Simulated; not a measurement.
# The cost of calculations on Cu5H4

Cu5H4 has 9 atoms, and is taken here as neutral and with spin multiplicity 2. A run at the RPA@PBE/def2-TZVP level (249 basis functions) took 31 s, on 4 threads of an Arm Neoverse V2, building on an earlier run. Every run below took under a minute.

Neighbour distances: Cu–Cu 2.40 to 2.52 Å, Cu–H 1.64 Å. Single points, run with an electronic-structure code. Settings: unrestricted; no search from other starts. Each one ran with 4 threads of an Arm Neoverse V2.

| Method | Basis | Energy (hartree) | Correlation energy (hartree) | Wall time | Notes |
| --- | --- | --- | --- | --- | --- |
| LDA | def2-TZVP (249 functions) | −8191.36313 | – | 5.5 s | started from an earlier run |
| revPBE-D4 | def2-TZVP (249 functions) | −8204.68569 | – | 11 s | started from an earlier run |
| r²SCAN-D4 | def2-TZVP (249 functions) | −8205.10104 | – | 26 s | started from an earlier run |
| HF | STO-3G (94 functions) | −8104.57256 | – | 31 s |  |
| PBE0-D4 | def2-TZVP (249 functions) | −8203.90842 | – | 22 s | started from an earlier run |
| r²SCANh-D4 | def2-TZVP (249 functions) | −8204.97794 | – | 32 s | started from an earlier run |
| MP2 | def2-TZVP (249 functions) | −8199.29421 | −2.31590 | 20 s | 45 frozen orbitals; started from an earlier run |
| RPA@PBE | def2-TZVP (249 functions) | −8199.60279 | −2.88833 | 31 s | 45 frozen orbitals; started from an earlier run |

No ratio to LDA/def2-TZVP is drawn for the higher levels, because of a start from an earlier run. ⟨S²⟩ of the unrestricted determinant reaches 7.09, against 0.75 for a pure spin state.

The RPA@PBE/def2-TZVP run was launched with `dft run in.yaml --threads 4 --pin off --events-out ev --progress --plain --max-ram 4787MiB`.

Times are wall-clock times, each measured once on a shared host, where other jobs can slow it. The program was a development build of December 2026, and later builds may differ in speed. Results belong to these settings; their convergence is not shown here.
